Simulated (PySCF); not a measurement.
# How long does PBE0 take for C5H7P2?

C5H7P2 (SMILES CCc1cpc[p-]1) has 14 atoms, and is taken here with a charge of −1 and with spin multiplicity 1. An NMR calculation at the PBE0/pcSseg-1 level (168 basis functions) needed 20 s in PySCF, on 1 thread of an Arm Neoverse V1. Every run below took under a minute.

Neighbour distances: C–P 1.73 to 1.76 Å, C–C 1.37 to 1.53 Å, C–H 1.08 to 1.10 Å. NMR calculations with field gradients, run with PySCF 2.14.0 (with in-house routines). Settings: density fitting. Each run used 1 thread of an Arm Neoverse V1.

| Method | Basis | Mean C shielding (ppm) | Mean H shielding (ppm) | HOMO–LUMO gap (eV) | Wall time | Notes |
| --- | --- | --- | --- | --- | --- | --- |
| OLYP | ANO-RCC-VDZP (141 functions) | 85.3 | 27.89 | 3.55 | 34 s | continuum solvent, chloroform; also a triplet excitation |
| PBE0 | pcSseg-1 (168 functions) | 79.7 | 28.09 | 5.21 | 20 s |  |

No cost ratio is given, since the runs differ in settings.

Each time is the wall time of a single run on a host shared with other jobs, which makes it rough. The results hold for the settings shown, and need not be converged.
